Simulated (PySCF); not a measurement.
What mPW1PW91 and PBE0 cost for C4H11N2OSi2

C4H11N2OSi2 (SMILES C[SiH2][N-][SiH2]N=CC(C)=O) has 20 atoms, and is taken here with a charge of −1 and with spin multiplicity 1. An NMR calculation at the PBE0/6-31G* level (156 basis functions) took 24 s in PySCF, on 1 thread of an Arm Neoverse V1.

Neighbour distances include: Si–N 1.67 to 1.73 Å, Si–C 1.91 Å, C–O 1.22 Å, C–N 1.26 Å. NMR calculations, run with PySCF 2.14.0 (with in-house routines). Settings: density fitting. Hardware for each run: 1 thread of an Arm Neoverse V1.

Method    Basis                    Mean C shielding (ppm)  Mean H shielding (ppm)  HOMO–LUMO gap (eV)  Wall time
PBE0      6-31G* (156 functions)   102.9                   29.12                   3.22                24 s
mPW1PW91  cc-pVDZ (189 functions)  102.1                   28.49                   3.23                34 s

No cost ratio is given, since the runs differ in settings.

Each time is the wall time of a single run on a host shared with other jobs, which makes it rough. The results hold for the settings shown, and need not be converged.
